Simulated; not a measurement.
# What r²SCAN and PBE0 cost for AlGeSiPH2

AlGeSiPH2 has 6 atoms, and is taken here as neutral and with spin multiplicity 3, which need not be its ground state. A run at the PBE0/def2-TZVPD level (201 basis functions) took 2.3 min, on 1 thread of an Intel Xeon at 2.5 GHz (Skylake/Cascade Lake). Every run below took under five minutes.

Neighbour distances include: Ge–P 2.38 Å, Ge–Si 2.40 Å, Al–Ge 2.56 Å, Si–P 2.17 Å. Single point, run with an electronic-structure code. Settings: def2-TZVPD (201 functions); unrestricted. PBE0 took 2.3 min on 1 thread of an Intel Xeon at 2.5 GHz (Skylake/Cascade Lake). Result: energy −2950.81131 hartree.

Another geometry was used too. Neighbour distances include: Ge–P 2.34 Å, Ge–Si 2.42 Å, Al–Ge 2.59 Å, Si–P 2.22 Å. Single point, computed with an electronic-structure code. Settings: def2-SVP (96 functions); unrestricted; no search from other starts. r²SCAN-D4 took 17 s on 1 thread of an Intel Xeon at 2.5 GHz (Skylake/Cascade Lake). Result: energy −2950.79029 hartree.

The PBE0/def2-TZVPD run was launched with `dft run input.yaml --threads 1 --pin off --max-ram 2610MiB --events-out events.jsonl --progress --plain --runs-dir runs`.

Times are wall-clock times, each measured once on a host shared with other jobs, which makes it rough. The times of the program are those of a development build of December 2026. Unless noted, its times include a search for a lower state from other starts. Results belong to these settings; their convergence is not shown here.
